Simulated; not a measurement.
# How long does r²SCAN take for C2H2FZn?

C2H2FZn has 6 atoms, and is taken here as neutral and with spin multiplicity 2. A run at the r²SCAN-D4/def2-SVP level (83 basis functions) finished in 2.6 s, on 1 thread of an Intel Xeon 6975P-C (Granite Rapids). Every run below took under ten seconds.

Neighbour distances include: Zn–C 1.97 to 2.28 Å, C–F 1.35 Å, C–C 1.30 Å, Zn–H 1.49 Å. Single points, run with an electronic-structure code. Settings: unrestricted. Each one ran with 1 thread of an Intel Xeon 6975P-C (Granite Rapids).

| Method | Basis | Energy (hartree) | Wall time | Notes |
| --- | --- | --- | --- | --- |
| r²SCAN-D4 | def2-SVP (83 functions) | −1956.02260 | 2.6 s | no search from other starts |
| HF | STO-3G (35 functions) | −1931.27684 | 6.0 s |  |

No cost ratio is given, since the runs differ in settings. ⟨S²⟩ of the unrestricted determinant reaches 2.43, against 0.75 for a pure spin state.

The r²SCAN-D4/def2-SVP run was launched with `dft run input.yaml --threads 1 --pin off --max-ram 2610MiB --events-out events.jsonl --progress --plain --runs-dir runs`.

Times are wall-clock times, each measured once on a host shared with other jobs, which makes it rough. The times of the program are those of a development build of December 2026. Unless noted, its times include a search for a lower state from other starts. Results belong to these settings; their convergence is not shown here.
